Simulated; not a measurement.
B17N17F: results and run times by method

The system is a supercell of composition B17N17F. A run at the HSE06 level (35 atoms, 1×1×1 shifted k mesh) finished in 31 s, on 8 threads of an Arm Neoverse V1, building on an earlier run. Every run below took under a minute.

Cell: 35 atoms, edges of 7.465, 7.465 and 6.495 Å, angles of 90°, 90° and 120°, 8.96 Å³ per atom. Single points with forces, run with an electronic-structure code. Settings: a 1×1×1 shifted k mesh; spin-polarised; total moment held. Hardware for each run: 8 threads of an Arm Neoverse V1.

Method  Basis                         Gap (eV)  Largest force (eV/Å)  Net moment (μB)  Wall time  Notes
PBE     PAW (an earlier set), 550 eV  1.24      0.029                 1.00             4.5 s
r²SCAN  PAW (an earlier set), 500 eV  1.92      0.267                 1.00             7.6 s
HSE06   PAW (an earlier set), 420 eV  3.10      0.472                 1.00             31 s       started from an earlier run; also populations, field gradients and analysis of states

No ratio to PBE is drawn for r²SCAN or HSE06, since the runs differ in settings. At one k point in this cell, the results of HSE06 may be off.

The HSE06 run was launched with:
    dft run input.yaml --threads 8 --pin off --max-ram 18841MiB --backend cpu --events-out ev --progress --plain --runs-dir out

Each time is the wall time of a single run on a shared host, where other jobs can slow it. The program was a development build of December 2026, and later builds may differ in speed. With spin, its times can include a search for a lower state. Gaps lie between the cell's highest filled and lowest empty level on the k mesh. The 1×1×1 mesh is coarse, and a denser one would cost more. Results belong to these settings; their convergence is not shown here.
